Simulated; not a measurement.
# The cost of calculations on C4H7FNS

C4H7FNS (SMILES C[S+](CF)CC#N) has 14 atoms, and is taken here with a charge of +1 and with spin multiplicity 1. A run at the CCSD(T)/def2-SVP level (137 basis functions) needed 24 s, on 4 threads of an Arm Neoverse V1. Every run below took under a minute.

Neighbour distances include: C–S 1.82 to 1.86 Å, C–F 1.34 Å, C–N 1.16 Å, C–C 1.45 Å. Single points, run with an electronic-structure code. Hardware for each run: 4 threads of an Arm Neoverse V1.

| Method | Basis | Energy (hartree) | Correlation energy (hartree) | Wall time | Notes |
| --- | --- | --- | --- | --- | --- |
| MP2 | def2-TZVPP (326 functions) | −708.07509 | −1.26844 | 8.7 s | 11 frozen orbitals |
| CCSD(T) | def2-SVP (137 functions) | −707.40258 | −1.10795 | 24 s | 11 frozen orbitals |

No cost ratio is given, since the runs differ in settings.

Another geometry was used too. Neighbour distances include: C–S 1.81 to 1.86 Å, C–F 1.34 Å, C–N 1.14 Å, C–C 1.44 Å. Single point, run with an electronic-structure code. Settings: def2-SVP (137 functions); no search from other starts. r²SCAN-D4 took 1.8 s on 4 threads of an Arm Neoverse V1. Result: energy −708.53965 hartree.

The CCSD(T)/def2-SVP run was launched with `dft run input.yaml --threads 4 --pin off --max-ram 7830MiB --events-out events.jsonl --progress --plain --runs-dir runs`.

Each time is the wall time of a single run on a host shared with other jobs, which makes it rough. The times of the program are those of a development build of December 2026. Unless noted, its times include a search for a lower state from other starts. The results hold for the settings shown, and need not be converged.
